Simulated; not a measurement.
What PBEsol and HSE06 cost for BeZn15Sn16P32

The system is a supercell of composition BeZn15Sn16P32 with a charge of −1 per cell. A run at the HSE06 level (64 atoms, 1×1×1 shifted k mesh) finished in 95 s, on one NVIDIA GB300 GPU and 8 threads of an Arm Neoverse V2. Every run below took under five minutes.

Cell: 64 atoms, edges of 11.244, 11.244 and 11.281 Å, angles of 90°, 22.28 Å³ per atom. Single point with forces, populations and analysis of states, run with an electronic-structure code. Settings: plane waves to 420 eV with PAW; a 1×1×1 shifted k mesh; spin-polarised; symmetry off. HSE06 took 95 s on one NVIDIA GB300 GPU and 8 threads of an Arm Neoverse V2. Result: largest force 0.383 eV/Å.

At one k point in this cell, the results of HSE06 may be off.

Starting cell: 64 atoms, edges of 11.244, 11.244 and 11.281 Å, angles of 90°, 22.28 Å³ per atom. Its atoms' positions may differ from those above. Relaxation of the atoms, computed with an electronic-structure code. Further output: populations. Settings: plane waves to 420 eV with PAW; a 1×1×1 shifted k mesh; spin-polarised; symmetry off. PBEsol took 12 s on one NVIDIA GB300 GPU and 8 threads of an Arm Neoverse V2. Result: gap 0.03 eV, net moment 0.64 μB.

The HSE06 run was launched with:
    dft run in.yaml --threads 8 --pin off --max-ram 118750MiB --runs-dir r --events-out ev --progress --plain --backend cuda --devices 0,

Each time is the wall time of a single run on a shared host, where other jobs can slow it. Other jobs may have used the GPU too. The program was a development build of December 2026, and later builds may differ in speed. With spin, its times can include a search for a lower state. Gaps lie between the cell's highest filled and lowest empty level on the k mesh. The results hold for the settings shown, and need not be converged.
